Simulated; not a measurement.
# The cost of calculations on C9H15In

C9H15In has 25 atoms, and is taken here as neutral and with spin multiplicity 3, which need not be its ground state. A run at the r²SCAN-D4/def2-TZVP level (419 basis functions) took 20 s, on one NVIDIA H100 GPU and 4 threads of an AMD EPYC 7R13 (Zen 3).

Neighbour distances: In–C 2.20 to 2.44 Å, C–C 1.32 to 1.67 Å, C–H 0.82 to 1.27 Å. No bond of normal length joins C9H12In, H, H and H, which come within 1.36 Å. The geometry need not be a minimum. Single point with forces, run with an electronic-structure code. Settings: def2-TZVP (419 functions); unrestricted; core potential. r²SCAN-D4 took 20 s on one NVIDIA H100 GPU and 4 threads of an AMD EPYC 7R13 (Zen 3). Result: energy −541.39985 hartree, dipole 1.28 D.

Another geometry was used too. Neighbour distances: In–C 2.16 to 2.61 Å, C–C 1.29 to 1.54 Å, C–H 1.04 to 1.14 Å. The geometry need not be a minimum. Single point with forces, computed with an electronic-structure code. Settings: STO-3G (87 functions); unrestricted. HF took 25 s on 4 threads of an AMD EPYC 7R13 (Zen 3). Result: energy −6028.02972 hartree, dipole 1.00 D.

⟨S²⟩ of the unrestricted determinant reaches 2.37, against 2.00 for a pure spin state.

The r²SCAN-D4/def2-TZVP run was launched with `dft run in.yaml --threads 4 --pin off --events-out ev --progress --plain --max-ram 46080MiB --backend cuda --devices 0, --max-vram 37GiB`.

Times are wall-clock times, each measured once on a shared host, where other jobs can slow it. Other jobs may have used the GPU too. The times of the program are those of a development build of December 2026. Unless noted, its times include a search for a lower state from other starts. Results belong to these settings; their convergence is not shown here.
